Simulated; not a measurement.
# How long does HSE06 take for Si63C63Te?

The system is a supercell of composition Si63C63Te with a charge of +1 per cell. A run at the HSE06 level (127 atoms, 1×1×1 shifted k mesh) finished in 93 s, on one NVIDIA H100 GPU and 5 threads of an AMD EPYC 7R13 (Zen 3), building on an earlier run. Every run below took under five minutes.

Cell: 127 atoms, edges of 12.388 Å, angles of 60°, 10.58 Å³ per atom. Single points with forces, run with an electronic-structure code. Settings: spin-polarised; total moment held. Each one ran with one NVIDIA H100 GPU and 5 threads of an AMD EPYC 7R13 (Zen 3).

| Method | Basis | k mesh | Gap (eV) | Largest force (eV/Å) | Net moment (μB) | Wall time | Notes |
| --- | --- | --- | --- | --- | --- | --- | --- |
| PBE | PAW (an earlier set), 420 eV | 1×1×1 shifted | 0.34 | 0.011 | 1.00 | 3.6 s | started from an earlier run |
| r²SCAN | PAW (an earlier set), 500 eV | 2×2×2 shifted | 0.28 | 0.257 | 1.00 | 12 s |  |
| HSE06 | PAW (an earlier set), 420 eV | 1×1×1 shifted | – | 0.125 | – | 93 s | started from an earlier run; also populations, field gradients and analysis of states |

No ratio to PBE is drawn for r²SCAN or HSE06, since the runs differ in settings. At one k point in this cell, the results of HSE06 may be off.

Each time is the wall time of a single run on a shared host, where other jobs can slow it. Other jobs may have used the GPU too. The times of the program are those of a development build of December 2026. With spin, its times can include a search for a lower state. Gaps lie between the cell's highest filled and lowest empty level on the k mesh. Results belong to these settings; their convergence is not shown here.
